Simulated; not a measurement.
# What r²SCAN and HSE06 cost for Al48N47Cl

The system is a supercell of composition Al48N47Cl with a charge of +2 per cell. A run at the HSE06 level (96 atoms, 1×1×1 shifted k mesh) took 32 s, on one NVIDIA H100 GPU and 4 threads of an AMD EPYC 7R13 (Zen 3). Every run below took under a minute.

Cell: 96 atoms, edges of 9.341, 10.787 and 9.967 Å, angles of 90°, 10.46 Å³ per atom. Single points with forces, populations and analysis of states, run with an electronic-structure code. Settings: a 1×1×1 shifted k mesh; no spin polarisation; symmetry off. Hardware for each run: one NVIDIA H100 GPU and 4 threads of an AMD EPYC 7R13 (Zen 3).
- r²SCAN (plane waves to 500 eV with PAW): 8.8 s; gap 5.52 eV, largest force 0.100 eV/Å
- HSE06 (plane waves to 420 eV with PAW): 32 s; gap 6.26 eV, largest force 0.106 eV/Å

No ratio is drawn from the two times, since the runs differ in settings.

The HSE06 run was launched with `dft run in.yaml --threads 4 --pin off --max-ram 42750MiB --runs-dir r --events-out ev --progress --plain --backend cuda --devices 0, --max-vram 37GiB`.

Times are wall-clock times, each measured once on a host shared with other jobs, which makes it rough. Other jobs may have used the GPU too. The times of the program are those of a development build of December 2026. Gaps lie between the cell's highest filled and lowest empty level on the k mesh. The results hold for the settings shown, and need not be converged.
